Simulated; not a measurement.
# The cost of calculations on Mn2P

The system is a crystal of composition Mn2P. A run at the r²SCAN level (3 atoms, 12×12×12 k mesh) finished in 31 s, on 1 thread of an Arm Neoverse V2. Every run below took under a minute.

Starting cell: 3 atoms, space group Fm-3m, edges of 3.885 Å, angles of 60°, 13.82 Å³ per atom. Relaxation of cell and atoms, run with an electronic-structure code. Further output: populations. Settings: plane waves to 420 eV with PAW; a 6×6×6 k mesh; spin-polarised. PBEsol took 13 s on 1 thread of an Arm Neoverse V2. Result: relaxed volume 12.38 Å³/atom, no gap, net moment 4.21 μB.

Another cell: 3 atoms, space group Fm-3m, edges of 3.796 Å, angles of 60°, 12.90 Å³ per atom. Single point with forces, stress and populations, computed with an electronic-structure code. Settings: plane waves to 500 eV with PAW; a 12×12×12 k mesh; spin-polarised. r²SCAN took 31 s on 1 thread of an Arm Neoverse V2. Result: no gap, pressure 1.0 GPa, net moment 4.83 μB.

The r²SCAN run was launched with `dft run input.yaml --threads 1 --pin off --max-ram 2560MiB --backend cpu --events-out ev --progress --plain --runs-dir out`.

Each time is the wall time of a single run on a shared host, where other jobs can slow it. The program was a development build of December 2026, and later builds may differ in speed. With spin, its times can include a search for a lower state. Some runs may not have reached the lowest state. Results belong to these settings; their convergence is not shown here.
